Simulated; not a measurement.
# Si2N2H2 at 2 levels of theory: results, times and hardware

Si2N2H2 (SMILES N=[Si]=N[SiH]) has 6 atoms, and is taken here as neutral and with spin multiplicity 3, which need not be its ground state. A run at the r²SCAN-D4/def2-SVP level (74 basis functions) took 3.3 s, on 1 thread of an Intel Xeon at 2.7 GHz. Every run below took under ten seconds.

Neighbour distances: Si–N 1.62 to 1.68 Å, Si–H 1.47 Å, N–H 1.02 Å. Single points, run with an electronic-structure code. Settings: unrestricted. Each run used 1 thread of an Intel Xeon at 2.7 GHz.

| Method | Basis | Energy (hartree) | Wall time | Notes |
| --- | --- | --- | --- | --- |
| r²SCAN-D4 | def2-SVP (74 functions) | −689.19830 | 3.3 s | no search from other starts |
| HF | STO-3G (30 functions) | −679.63849 | 2.7 s |  |

No ratio is drawn from the two times, since the runs differ in settings. ⟨S²⟩ of the unrestricted determinant reaches 2.52, against 2.00 for a pure spin state.

The r²SCAN-D4/def2-SVP run was launched with `dft run input.yaml --threads 1 --pin off --max-ram 2610MiB --events-out events.jsonl --progress --plain --runs-dir runs`.

Times are wall-clock times, each measured once on a host shared with other jobs, which makes it rough. The program was a development build of December 2026, and later builds may differ in speed. Unless noted, its times include a search for a lower state from other starts. The results hold for the settings shown, and need not be converged.
